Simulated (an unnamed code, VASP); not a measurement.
# Pb31S32: results and run times by method

The system is a supercell of composition Pb31S32 with a charge of −2 per cell. A run at the HSE06 level (63 atoms, 1×1×1 shifted k mesh) took 46 s in the unnamed code, on one NVIDIA GB300 GPU and 8 threads of an Arm Neoverse V2.

Cell: 63 atoms, edges of 11.800 Å, angles of 90°, 26.08 Å³ per atom. Single point with forces, populations and analysis of states, run with the unnamed code. Settings: plane waves to 420 eV with PAW; a 1×1×1 shifted k mesh; no spin polarisation; symmetry off. HSE06 took 46 s on one NVIDIA GB300 GPU and 8 threads of an Arm Neoverse V2. Result: gap 2.19 eV, largest force 0.042 eV/Å.

The cell is the same as above. Single point with forces, stress and fields on a grid, run with VASP 6.6.1. Settings: plane waves to 400 eV with PAW (Pb_d, S); a 1×1×1 shifted k mesh; no spin polarisation; symmetry off. PBEsol result: largest force 0.014 eV/Å.

The HSE06 run was launched with `dft run in.yaml --threads 8 --pin off --max-ram 118750MiB --runs-dir r --events-out ev --progress --plain --backend cuda --devices 0,`.

Times are wall-clock times, each measured once on a shared host, where other jobs can slow it. Other jobs may have used the GPU too. The unnamed code was a development build of December 2026, and later builds may differ in speed. Gaps lie between the cell's highest filled and lowest empty level on the k mesh. Results belong to these settings; their convergence is not shown here.
